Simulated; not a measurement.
# The cost of calculations on GaSiH3OCl2

GaSiH3OCl2 has 8 atoms, and is taken here as neutral and with spin multiplicity 1. A run at the r²SCAN-D4/def2-SVP level (115 basis functions) finished in 2.8 s, on 2 threads of an Arm Neoverse V1. Every run below took under ten seconds.

Neighbour distances include: Ga–Cl 2.07 to 2.33 Å, Ga–Si 2.82 Å, Ga–O 1.97 Å, Si–Cl 2.22 Å. Single points, run with an electronic-structure code. Each one ran with 2 threads of an Arm Neoverse V1.

| Method | Basis | Energy (hartree) | HOMO–LUMO gap (eV) | Wall time | Notes |
| --- | --- | --- | --- | --- | --- |
| r²SCAN-D4 | def2-SVP (115 functions) | −3211.12507 | 6.20 | 2.8 s | no search from other starts |
| HF | STO-3G (53 functions) | −3171.39561 | – | 0.40 s |  |

No cost ratio is given, since the runs differ in settings.

The r²SCAN-D4/def2-SVP run was launched with `dft run input.yaml --threads 2 --pin off --max-ram 5220MiB --events-out events.jsonl --progress --plain --runs-dir runs`.

Times are wall-clock times, each measured once on a shared host, where other jobs can slow it. The program was a development build of December 2026, and later builds may differ in speed. Unless noted, its times include a search for a lower state from other starts. Results belong to these settings; their convergence is not shown here.
